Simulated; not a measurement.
# How long does CCSD(T) take for C3H9Ti?

C3H9Ti has 13 atoms, and is taken here as neutral and with spin multiplicity 2. A run at the CCSD(T)/def2-SVP level (118 basis functions) needed 42 s, on 4 threads of an Arm Neoverse V1, building on an earlier run. Every run below took under a minute.

Neighbour distances: Ti–C 2.07 Å, C–H 1.11 to 1.12 Å. Single points, run with an electronic-structure code. Settings: unrestricted; no search from other starts. Each run used 4 threads of an Arm Neoverse V1.

| Method | Basis | Energy (hartree) | Correlation energy (hartree) | Wall time | Notes |
| --- | --- | --- | --- | --- | --- |
| PBE-D4 | def2-TZVP (192 functions) | −968.79951 | – | 3.8 s | started from an earlier run |
| r²SCAN-D4 | def2-TZVP (192 functions) | −969.08452 | – | 9.0 s | started from an earlier run |
| HF | 6-31G (72 functions) | −967.09909 | – | 0.70 s |  |
| B3LYP-D4 | def2-TZVP (192 functions) | −969.23214 | – | 7.5 s | started from an earlier run |
| PBE0-D4 | def2-TZVP (192 functions) | −968.83545 | – | 8.0 s | started from an earlier run |
| r²SCAN0-D4 | def2-TZVP (192 functions) | −969.04258 | – | 22 s | started from an earlier run |
| MP2 | def2-TZVP (192 functions) | −968.10683 | −0.85650 | 3.5 s | 8 frozen orbitals; started from an earlier run |
| RPA@PBE | def2-TZVP (192 functions) | −968.63054 | −1.46531 | 6.5 s | 8 frozen orbitals; started from an earlier run |
| CCSD(T) | def2-SVP (118 functions) | −967.79363 | −0.78580 | 42 s | 8 frozen orbitals; started from an earlier run |

No ratio to PBE-D4/def2-TZVP is drawn for the higher levels, because of different settings or a start from an earlier run.

The CCSD(T)/def2-SVP run was launched with `dft run in.yaml --threads 4 --pin off --events-out ev --progress --plain --max-ram 4787MiB`.

Times are wall-clock times, each measured once on a shared host, where other jobs can slow it. The program was a development build of December 2026, and later builds may differ in speed. Results belong to these settings; their convergence is not shown here.
